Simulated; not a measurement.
# BeB16N18 at 4 levels of theory: results, times and hardware

The system is a supercell of composition BeB16N18 with a charge of −4 per cell. A run at the HSE06 level (35 atoms, 1×1×1 shifted k mesh) finished in 8.0 s, on one NVIDIA H100 GPU and 2 threads of an AMD EPYC 7R13 (Zen 3). Every run below took under ten seconds.

Cell: 35 atoms, edges of 7.465, 7.465 and 6.495 Å, angles of 90°, 90° and 120°, 8.96 Å³ per atom. Single points with forces, computed with an electronic-structure code. Settings: no spin polarisation. Each one ran with one NVIDIA H100 GPU and 2 threads of an AMD EPYC 7R13 (Zen 3).
- LDA (plane waves to 420 eV with PAW (an earlier set); 1×1×1 shifted mesh): 4.0 s; gap 2.97 eV, largest force 0.478 eV/Å
- PBE (plane waves to 420 eV with PAW (an earlier set); 2×2×2 shifted mesh): 7.6 s; gap 2.76 eV, largest force 0.256 eV/Å
- r²SCAN (plane waves to 500 eV with PAW (an earlier set); 1×1×1 shifted mesh): 3.2 s; gap 3.61 eV, largest force 0.297 eV/Å
- HSE06 (plane waves to 420 eV with PAW (an earlier set); 1×1×1 shifted mesh): 8.0 s; gap 4.54 eV, largest force 0.417 eV/Å

No ratio to PBE is drawn for r²SCAN or HSE06, since the runs differ in settings. The gap is 1.57 eV wider with HSE06 than with LDA.

Each time is the wall time of a single run on a host shared with other jobs, which makes it rough. Other jobs may have used the GPU too. The program was a development build of December 2026, and later builds may differ in speed. Gaps lie between the cell's highest filled and lowest empty level on the k mesh. The 1×1×1 mesh is coarse, and a denser one would cost more. The results hold for the settings shown, and need not be converged.
